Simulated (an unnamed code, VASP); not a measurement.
BiAs3P4: results and run times by method

The system is a crystal of composition BiAs3P4. A relaxation of cell and atoms at the r²SCAN+rVV10 level (8 atoms, 6×6×6 k mesh) took 19 min in VASP, with 1 MPI rank on an Intel Xeon (Emerald Rapids).

Starting cell: 8 atoms, space group Im-3m, edges of 5.690 Å, angles of 109.5°, 17.72 Å³ per atom. Relaxation of cell and atoms, run with VASP 6.6.1. Settings: plane waves to 550 eV with PAW (As, Bi_d, P); a 6×6×6 k mesh; no spin polarisation. r²SCAN+rVV10 took 19 min with 1 MPI rank on an Intel Xeon (Emerald Rapids). Result: relaxed volume 18.33 Å³/atom, no gap.

The time of r²SCAN+rVV10 includes a first relaxation with PBE, which took 2.1 min.

Starting cell: 8 atoms, space group P1, edges of 5.716, 5.700 and 5.617 Å, angles of 109.4°, 109° and 108.6°, 17.90 Å³ per atom. Relaxation of cell and atoms, run with the unnamed code. Further output: fields on a grid. Settings: plane waves to 420 eV with PAW; a 4×4×4 k mesh; no spin polarisation; PBEsol. Result: relaxed volume 20.92 Å³/atom, gap 0.16 eV.

Each step of the r²SCAN+rVV10 run was launched with:
    mpirun -np 1 vasp_std > vasp.out

Each time is the wall time of a single run on a host shared with other jobs, which makes it rough. The unnamed code was a development build of December 2026. Gaps are read on the k mesh, which can miss the band edges. Results belong to these settings; their convergence is not shown here.
